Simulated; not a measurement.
# Cu3C at 2 levels of theory: results, times and hardware

The system is a crystal of composition Cu3C. A run at the r²SCAN level (4 atoms, 10×10×10 k mesh) finished in 15 s, on 1 thread of an Arm Neoverse V1. Every run below took under a minute.

Cell: 4 atoms, space group Pm-3m, edges of 3.838 Å, angles of 90°, 14.13 Å³ per atom. Single points with forces and stress, computed with an electronic-structure code. Settings: no spin polarisation. Hardware for each run: 1 thread of an Arm Neoverse V1.

| Method | Basis | k mesh | Gap (eV) | Pressure (GPa) | Wall time |
| --- | --- | --- | --- | --- | --- |
| PBE | PAW, 420 eV | 4×4×4 | none | 0.3 | 1.7 s |
| r²SCAN | PAW, 500 eV | 10×10×10 | none | −3.4 | 15 s |

No cost ratio is given, since the runs differ in settings.

The r²SCAN run was launched with `dft run input.yaml --threads 1 --pin off --max-ram 2560MiB --backend cpu --events-out ev --progress --plain --runs-dir out`.

Each time is the wall time of a single run on a shared host, where other jobs can slow it. The program was a development build of December 2026, and later builds may differ in speed. The results hold for the settings shown, and need not be converged.
